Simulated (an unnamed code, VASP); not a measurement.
# How long does r²SCAN take for TiPdO3?

The system is a crystal of composition TiPdO3. A relaxation of cell and atoms at the r²SCAN+rVV10 level (10 atoms, 6×6×6 k mesh) needed 34 s in the unnamed code, on 4 threads of an Arm Neoverse V2.

Starting cell: 10 atoms, space group I4/mcm, edges of 5.366 Å, angles of 120.5°, 120.5° and 89.2°, 10.84 Å³ per atom. Relaxation of cell and atoms, computed with the unnamed code. Further output: fields on a grid. Settings: plane waves to 500 eV with PAW; a 6×6×6 k mesh; no spin polarisation. r²SCAN+rVV10 took 34 s on 4 threads of an Arm Neoverse V2. Result: relaxed volume 10.89 Å³/atom, no gap.

The cell is the same as at the start above. Single point with forces and stress, run with VASP 6.6.1. Settings: plane waves to 600 eV with PAW (O, Pd, Ti_sv); a 6×6×6 k mesh; no spin polarisation; PBEsol, with 1 MPI rank on an Intel Xeon 6975P-C (Granite Rapids). Result: no gap, pressure 0.1 GPa, largest force 0.006 eV/Å.

The r²SCAN+rVV10 run was launched with `dft run input.yaml --threads 4 --pin off --max-ram 4608MiB --backend cpu --events-out ev --progress --plain --runs-dir out`.

Each time is the wall time of a single run on a host shared with other jobs, which makes it rough. The unnamed code was a development build of December 2026, and later builds may differ in speed. The results hold for the settings shown, and need not be converged.
